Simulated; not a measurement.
# How long does CCSD(T) take for CdBrF?

CdBrF has 3 atoms, and is taken here with a charge of +1 and with spin multiplicity 2. A run at the CCSD(T)/def2-TZVPP level (135 basis functions) finished in 41 s, on 4 threads of an Arm Neoverse V2.

Neighbour distances: Cd–Br 2.38 Å, Cd–F 1.93 Å. Single points, computed with an electronic-structure code. Settings: unrestricted; core potential. Each run used 4 threads of an Arm Neoverse V2.

| Method | Basis | Energy (hartree) | Correlation energy (hartree) | Wall time | Notes |
| --- | --- | --- | --- | --- | --- |
| PBE-D4 | def2-TZVPP (135 functions) | −2841.01290 | – | 18 s |  |
| r²SCAN-D4 | def2-TZVPP (135 functions) | −2841.48386 | – | 57 s |  |
| B3LYP-D4 | def2-TZVPP (135 functions) | −2841.56163 | – | 21 s |  |
| PBE0-D4 | def2-TZVPP (135 functions) | −2841.07645 | – | 19 s |  |
| ωB97M-V | def2-TZVPP (135 functions) | −2841.24589 | – | 73 s |  |
| B2PLYP | def2-TZVPP (135 functions) | −2840.95781 | – | 69 s | 10 frozen orbitals |
| MP2 | def2-QZVPP (234 functions) | −2840.14298 | −1.60909 | 93 s | 10 frozen orbitals |
| CCSD(T) | def2-TZVPP (135 functions) | −2839.67281 | −1.19941 | 41 s | 10 frozen orbitals |

No ratio to PBE-D4/def2-TZVPP is drawn for the higher levels, because of different settings or searches for a lower state.

The CCSD(T)/def2-TZVPP run was launched with `dft run in.yaml --threads 4 --pin off --events-out ev --progress --plain --max-ram 10444MiB`.

Times are wall-clock times, each measured once on a shared host, where other jobs can slow it. The times of the program are those of a development build of December 2026. Unless noted, its times include a search for a lower state from other starts. Results belong to these settings; their convergence is not shown here.
